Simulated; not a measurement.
# W3Si: results and run times by method

W3Si has 4 atoms, and is taken here with a charge of −1 and with spin multiplicity 2. A run at the PBE0-D4/def2-TZVPD level (172 basis functions) finished in 21 s, on 4 threads of an Arm Neoverse V2, building on an earlier run.

Neighbour distances: W–W 2.32 Å, W–Si 2.54 Å. Single points, run with an electronic-structure code. Settings: def2-TZVPD (172 functions); unrestricted; no search from other starts; core potential; started from an earlier run. Each run used 4 threads of an Arm Neoverse V2.

| Method | Energy (hartree) | Wall time |
| --- | --- | --- |
| PBE-D4 | −490.74843 | 33 s |
| r²SCAN-D4 | −490.79789 | 54 s |
| PBE0-D4 | −490.55483 | 21 s |

No ratio to PBE-D4 is drawn for r²SCAN-D4 or PBE0-D4, because of a start from an earlier run. The highest filled level lies above zero in at least one run, where the extra charge is then held only by the finite basis.

The PBE0-D4 run was launched with `dft run in.yaml --threads 4 --pin off --events-out ev --progress --plain --max-ram 3916MiB`.

Each time is the wall time of a single run on a shared host, where other jobs can slow it. The times of the program are those of a development build of December 2026. Results belong to these settings; their convergence is not shown here.
